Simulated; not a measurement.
Timings for In4N4H16: PBE, CCSD(T) and more

In4N4H16 has 24 atoms, and is taken here as neutral and with spin multiplicity 1. A run at the CCSD(T)/def2-SVP level (240 basis functions) needed 8.0 s, on one NVIDIA H100 GPU and 2 threads of an AMD EPYC 7R13 (Zen 3), building on an earlier run.

Neighbour distances: In–N 2.23 to 2.24 Å, In–H 1.73 Å, N–H 1.02 to 1.03 Å. Single points, run with an electronic-structure code. Settings: no search from other starts. Each run used one NVIDIA H100 GPU and 2 threads of an AMD EPYC 7R13 (Zen 3).

Method     Basis                      Energy (hartree)  Correlation energy (hartree)  HOMO–LUMO gap (eV)  Dipole (D)  Wall time  Notes
PBE-D4     def2-SVP (240 functions)   −988.76863        –                             4.92                –           2.0 s      core potential; started from an earlier run
r²SCAN-D4  def2-TZVP (420 functions)  −989.51119        –                             5.47                0.04        4.1 s      density fitting; core potential; started from an earlier run; also forces
HF         STO-3G (144 functions)     −22956.07645      –                             17.24               –           2.1 s
PBE0-D4    def2-SVP (240 functions)   −988.80012        –                             6.83                –           2.7 s      core potential; started from an earlier run
B2PLYP     def2-TZVP (420 functions)  −988.27767        –                             –                   –           3.2 s      20 frozen orbitals; density fitting; core potential; started from an earlier run
MP2        def2-TZVP (420 functions)  −986.17214        −2.06504                      –                   –           3.4 s      20 frozen orbitals; core potential; started from an earlier run
RPA@PBE    def2-TZVP (420 functions)  −987.11603        −3.15290                      –                   –           6.0 s      20 frozen orbitals; core potential; started from an earlier run
CCSD(T)    def2-SVP (240 functions)   −985.09241        −1.27160                      –                   –           8.0 s      20 frozen orbitals; core potential; started from an earlier run

No ratio to PBE-D4/def2-SVP is drawn for the higher levels, because of different settings or a start from an earlier run.

The CCSD(T)/def2-SVP run was launched with:
    dft run in.yaml --threads 2 --pin off --events-out ev --progress --plain --max-ram 22528MiB --backend cuda --devices 0, --max-vram 18GiB

Each time is the wall time of a single run on a shared host, where other jobs can slow it. Other jobs may have used the GPU too. The program was a development build of December 2026, and later builds may differ in speed. The results hold for the settings shown, and need not be converged.
